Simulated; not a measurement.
How long does r²SCAN take for MgSn6N?

The system is a crystal of composition MgSn6N. A run at the r²SCAN level (8 atoms, 10×10×2 k mesh) took 6.6 min, on 1 thread of an Arm Neoverse V1. Every run below took under ten minutes.

Cell: 8 atoms, space group P2/m, edges of 3.154, 3.100 and 19.555 Å, angles of 90°, 95° and 90°, 23.81 Å³ per atom. Single points with forces, stress, bands on a path, DOS, Bader charges, populations and fields on a grid, run with an electronic-structure code. Settings: a 10×10×2 k mesh; no spin polarisation. Each one ran with 1 thread of an Arm Neoverse V1.

Method  Basis        Gap (eV)  Pressure (GPa)  Largest force (eV/Å)  Wall time
PBE     PAW, 420 eV  none      0.0             0.001                 4.3 min
r²SCAN  PAW, 500 eV  none      −1.9            0.169                 6.6 min

No ratio is drawn from the two times, since the runs differ in settings.

The r²SCAN run was launched with:
    dft run input.yaml --threads 1 --pin off --max-ram 2560MiB --backend cpu --events-out ev --progress --plain --runs-dir out

Each time is the wall time of a single run on a shared host, where other jobs can slow it. The times of the program are those of a development build of December 2026. The results hold for the settings shown, and need not be converged.
